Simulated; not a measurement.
# What PBE and CCSD(T) cost for CH3Cl3SeTi

CH3Cl3SeTi has 9 atoms, and is taken here with a charge of +1 and with spin multiplicity 2. A run at the CCSD(T)/def2-TZVPP level (311 basis functions) took 2.4 min, on one NVIDIA H100 GPU and 2 threads of an AMD EPYC 7R13 (Zen 3). Every run below took under five minutes.

Neighbour distances: Ti–Se 2.37 Å, C–Se 1.96 Å, Ti–Cl 2.17 to 2.18 Å, C–H 1.09 Å. Single points, run with an electronic-structure code. Settings: unrestricted. Each run used one NVIDIA H100 GPU and 2 threads of an AMD EPYC 7R13 (Zen 3).

| Method | Basis | Energy (hartree) | Correlation energy (hartree) | Wall time | Notes |
| --- | --- | --- | --- | --- | --- |
| PBE-D4 | def2-TZVPP (311 functions) | −4670.34465 | – | 27 s |  |
| r²SCAN-D4 | def2-TZVPP (311 functions) | −4671.37595 | – | 27 s |  |
| B3LYP-D4 | def2-TZVPP (311 functions) | −4671.62522 | – | 20 s |  |
| PBE0-D4 | def2-TZVPP (311 functions) | −4670.52722 | – | 23 s |  |
| ωB97M-V | def2-TZVPP (311 functions) | −4671.21093 | – | 30 s |  |
| B2PLYP | def2-TZVPP (311 functions) | −4670.54816 | – | 22 s | 30 frozen orbitals |
| MP2 | def2-QZVPP (539 functions) | −4668.27564 | −1.83529 | 35 s | 30 frozen orbitals |
| CCSD(T) | def2-TZVPP (311 functions) | −4667.89406 | −1.55702 | 2.4 min | 30 frozen orbitals |

No ratio to PBE-D4/def2-TZVPP is drawn for the higher levels, because of different settings or searches for a lower state.

The CCSD(T)/def2-TZVPP run was launched with `dft run in.yaml --threads 2 --pin off --events-out ev --progress --plain --max-ram 32768MiB --backend cuda --devices 0, --max-vram 18GiB`.

Each time is the wall time of a single run on a host shared with other jobs, which makes it rough. Other jobs may have used the GPU too. The times of the program are those of a development build of December 2026. Unless noted, its times include a search for a lower state from other starts. The results hold for the settings shown, and need not be converged.
